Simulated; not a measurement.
# C4H5N3Si: results and run times by method

C4H5N3Si (SMILES N#Cc1c[nH]nc1[SiH3]) has 13 atoms, and is taken here as neutral and with spin multiplicity 1. A run at the CCSD(T)/def2-SVP level (141 basis functions) needed 17 s, on 2 threads of an Intel Xeon 6975P-C (Granite Rapids).

Neighbour distances include: Si–C 1.88 Å, N–N 1.34 Å, C–N 1.17 to 1.35 Å, C–C 1.39 to 1.44 Å. Single points, computed with an electronic-structure code. Each one ran with 2 threads of an Intel Xeon 6975P-C (Granite Rapids).
- MP2 (def2-TZVPP, 329 functions; 12 frozen orbitals): 13 s; energy −608.08343 hartree, correlation energy −1.33224 hartree
- CCSD(T) (def2-SVP, 141 functions; 12 frozen orbitals): 17 s; energy −607.46803 hartree, correlation energy −1.17984 hartree

No cost ratio is given, since the runs differ in settings.

Another geometry was used too. Neighbour distances include: Si–C 1.88 Å, N–N 1.33 Å, C–N 1.15 to 1.35 Å, C–C 1.38 to 1.43 Å. Single point, computed with an electronic-structure code. Settings: def2-SVP (141 functions); no search from other starts. r²SCAN-D4 took 1.6 s on 2 threads of an Intel Xeon 6975P-C (Granite Rapids). Result: energy −608.60801 hartree, HOMO–LUMO gap 5.37 eV.

The CCSD(T)/def2-SVP run was launched with `dft run input.yaml --threads 2 --pin off --max-ram 5220MiB --events-out events.jsonl --progress --plain --runs-dir runs`.

Each time is the wall time of a single run on a shared host, where other jobs can slow it. The program was a development build of December 2026, and later builds may differ in speed. Unless noted, its times include a search for a lower state from other starts. The results hold for the settings shown, and need not be converged.
